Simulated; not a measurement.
# Timings for C3H10O4Si: PBE, CCSD(T) and more

C3H10O4Si has 18 atoms, and is taken here as neutral and with spin multiplicity 1. A run at the CCSD(T)/def2-TZVPP level (399 basis functions) took 13 s, on one NVIDIA H100 GPU and 2 threads of an AMD EPYC 7R13 (Zen 3).

Neighbour distances include: Si–O 1.62 to 1.63 Å, C–O 1.43 Å, C–C 1.51 to 1.52 Å, O–H 0.96 Å. Single points, computed with an electronic-structure code.

| Method | Basis | Energy (hartree) | Correlation energy (hartree) | HOMO–LUMO gap (eV) | Wall time | Hardware | Notes |
| --- | --- | --- | --- | --- | --- | --- | --- |
| BLYP-D4 | def2-TZVPP (399 functions) | −711.05046 | – | – | 2.5 s | 1 × NVIDIA H100 + 2 threads, AMD EPYC 7R13 (Zen 3) |  |
| PBE-D4 | def2-TZVPP (399 functions) | −710.51746 | – | – | 2.3 s | 1 × NVIDIA H100 + 2 threads, AMD EPYC 7R13 (Zen 3) |  |
| B97M-V | def2-TZVPP (399 functions) | −710.98594 | – | – | 4.1 s | 1 × NVIDIA H100 + 2 threads, AMD EPYC 7R13 (Zen 3) |  |
| r²SCAN-D4 | def2-TZVPP (399 functions) | −710.90793 | – | – | 2.8 s | 1 × NVIDIA H100 + 2 threads, AMD EPYC 7R13 (Zen 3) |  |
| HF | STO-3G (54 functions) | −699.11309 | – | – | 0.40 s | 2 threads, AMD EPYC 7R13 (Zen 3) |  |
| B3LYP-D4 | def2-TZVPP (399 functions) | −711.19634 | – | – | 1.7 s | 1 × NVIDIA H100 + 2 threads, AMD EPYC 7R13 (Zen 3) |  |
| PBE0-D4 | def2-TZVPP (399 functions) | −710.56862 | – | 8.81 | 2.9 s | 1 × NVIDIA H100 + 2 threads, AMD EPYC 7R13 (Zen 3) |  |
| ωB97M-V | def2-TZVPP (399 functions) | −710.97952 | – | – | 2.7 s | 1 × NVIDIA H100 + 2 threads, AMD EPYC 7R13 (Zen 3) |  |
| B2PLYP | def2-TZVPP (399 functions) | −710.72625 | – | – | 2.6 s | 1 × NVIDIA H100 + 2 threads, AMD EPYC 7R13 (Zen 3) | 12 frozen orbitals |
| MP2 | def2-QZVPP (769 functions) | −709.98738 | −1.71357 | – | 4.6 s | 1 × NVIDIA H100 + 2 threads, AMD EPYC 7R13 (Zen 3) | 12 frozen orbitals |
| RPA@PBE | def2-TZVPP (399 functions) | −710.66080 | −2.50793 | – | 3.2 s | 1 × NVIDIA H100 + 2 threads, AMD EPYC 7R13 (Zen 3) | 12 frozen orbitals |
| CCSD(T) | def2-TZVPP (399 functions) | −709.93939 | −1.69574 | – | 13 s | 1 × NVIDIA H100 + 2 threads, AMD EPYC 7R13 (Zen 3) | 12 frozen orbitals |

No ratio to PBE-D4/def2-TZVPP is drawn for the higher levels, because of different settings or a GPU on a shared host.

The CCSD(T)/def2-TZVPP run was launched with `dft run in.yaml --threads 2 --pin off --events-out ev --progress --plain --max-ram 20480MiB --backend cuda --devices 0, --max-vram 18GiB`.

Times are wall-clock times, each measured once on a host shared with other jobs, which makes it rough. Other jobs may have used the GPU too. The program was a development build of December 2026, and later builds may differ in speed. Unless noted, its times include a search for a lower state from other starts. The results hold for the settings shown, and need not be converged.
